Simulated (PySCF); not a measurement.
# The cost of calculations on CH6Cl2GaN

CH6Cl2GaN (SMILES [NH3+][GaH2-][CH](Cl)Cl) has 11 atoms, and is taken here as neutral and with spin multiplicity 1. An NMR calculation at the B3LYP/pcSseg-1 level (153 basis functions) took 14 s in PySCF, on 1 thread of an Arm Neoverse V1. Every run below took under a minute.

Neighbour distances include: Ga–N 2.12 Å, Ga–C 2.03 Å, C–Cl 1.78 to 1.81 Å, Ga–H 1.57 to 1.58 Å. NMR calculations, run with PySCF 2.14.0 (with in-house routines). Settings: pcSseg-1 (153 functions); density fitting. Hardware for each run: 1 thread of an Arm Neoverse V1.

| Method | Mean C shielding (ppm) | Mean H shielding (ppm) | HOMO–LUMO gap (eV) | Wall time |
| --- | --- | --- | --- | --- |
| KT2 | 100.0 | 27.77 | 4.91 | 20 s |
| PBE | 93.9 | 27.82 | 4.97 | 20 s |
| B3LYP | 95.1 | 28.04 | 6.58 | 14 s |
| BHandHLYP | 107.1 | 28.16 | 9.04 | 19 s |
| PBE0 | 104.9 | 27.95 | 7.14 | 27 s |

On like hardware and at like settings, B3LYP took about 0.69 times as long as PBE. A ratio under one can come from fewer iterations or a quieter host. No ratio to PBE is drawn for BHandHLYP or PBE0, because of possibly different loads on the hosts.

Times are wall-clock times, each measured once on a host shared with other jobs, which makes it rough. Results belong to these settings; their convergence is not shown here.
